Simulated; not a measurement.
# How long does CCSD(T) take for C6H11F?

C6H11F has 18 atoms, and is taken here with a charge of +1 and with spin multiplicity 2. A run at the CCSD(T)/def2-TZVPP level (371 basis functions) took 2.5 min, on one NVIDIA H100 GPU and 2 threads of an AMD EPYC 7R13 (Zen 3). Every run below took under five minutes.

Neighbour distances: C–F 1.40 Å, C–C 1.51 to 1.52 Å, C–H 1.09 to 1.10 Å. Single points, run with an electronic-structure code. Settings: unrestricted. Each one ran with one NVIDIA H100 GPU and 2 threads of an AMD EPYC 7R13 (Zen 3).

| Method | Basis | Energy (hartree) | Correlation energy (hartree) | Wall time | Notes |
| --- | --- | --- | --- | --- | --- |
| PBE-D4 | def2-TZVPP (371 functions) | −334.47243 | – | 22 s |  |
| r²SCAN-D4 | def2-TZVPP (371 functions) | −334.69563 | – | 43 s |  |
| B3LYP-D4 | def2-TZVPP (371 functions) | −334.89660 | – | 31 s |  |
| PBE0-D4 | def2-TZVPP (371 functions) | −334.49636 | – | 33 s |  |
| ωB97M-V | def2-TZVPP (371 functions) | −334.70662 | – | 51 s |  |
| B2PLYP | def2-TZVPP (371 functions) | −334.58259 | – | 17 s | 7 frozen orbitals |
| MP2 | def2-QZVPP (729 functions) | −334.15904 | −1.34460 | 38 s | 7 frozen orbitals |
| CCSD(T) | def2-TZVPP (371 functions) | −334.17996 | −1.38039 | 2.5 min | 7 frozen orbitals |

No ratio to PBE-D4/def2-TZVPP is drawn for the higher levels, because of different settings or searches for a lower state. The T1 diagnostic reaches 0.052, so coupled cluster is less dependable here than usual.

The CCSD(T)/def2-TZVPP run was launched with `dft run in.yaml --threads 2 --pin off --events-out ev --progress --plain --max-ram 32768MiB --backend cuda --devices 0, --max-vram 18GiB`.

Times are wall-clock times, each measured once on a shared host, where other jobs can slow it. Other jobs may have used the GPU too. The program was a development build of December 2026, and later builds may differ in speed. Unless noted, its times include a search for a lower state from other starts. The results hold for the settings shown, and need not be converged.
